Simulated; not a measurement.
# The cost of calculations on CFO

CFO has 3 atoms, and is taken here with a charge of −1 and with spin multiplicity 1. A run at the CCSD(T)/def2-TZVPPD level (117 basis functions) finished in 6.5 s, on 2 threads of an Arm Neoverse N1.

Neighbour distances: C–F 1.59 Å, C–O 1.17 Å. Single points, computed with an electronic-structure code. Settings: def2-TZVPPD (117 functions). Hardware for each run: 2 threads of an Arm Neoverse N1.

| Method | Energy (hartree) | Correlation energy (hartree) | HOMO–LUMO gap (eV) | Wall time | Notes |
| --- | --- | --- | --- | --- | --- |
| PBE-D4 | −213.06424 | – | – | 1.1 s |  |
| r²SCAN-D4 | −213.17359 | – | – | 2.4 s |  |
| B3LYP-D4 | −213.28103 | – | – | 1.5 s |  |
| PBE0-D4 | −213.05048 | – | 5.42 | 1.4 s |  |
| ωB97M-V | −213.22527 | – | – | 4.5 s |  |
| CCSD(T) | −212.91739 | −0.67344 | – | 6.5 s | 3 frozen orbitals |

On like hardware and at like settings, r²SCAN-D4 took about 2.3 times as long as PBE-D4, ωB97M-V about 4.3 times and CCSD(T) about 6.2 times.

The CCSD(T) run was launched with `dft run in.yaml --threads 2 --pin off --events-out ev --progress --plain --max-ram 5222MiB`.

Times are wall-clock times, each measured once on a shared host, where other jobs can slow it. The program was a development build of December 2026, and later builds may differ in speed. Unless noted, its times include a search for a lower state from other starts. The results hold for the settings shown, and need not be converged.
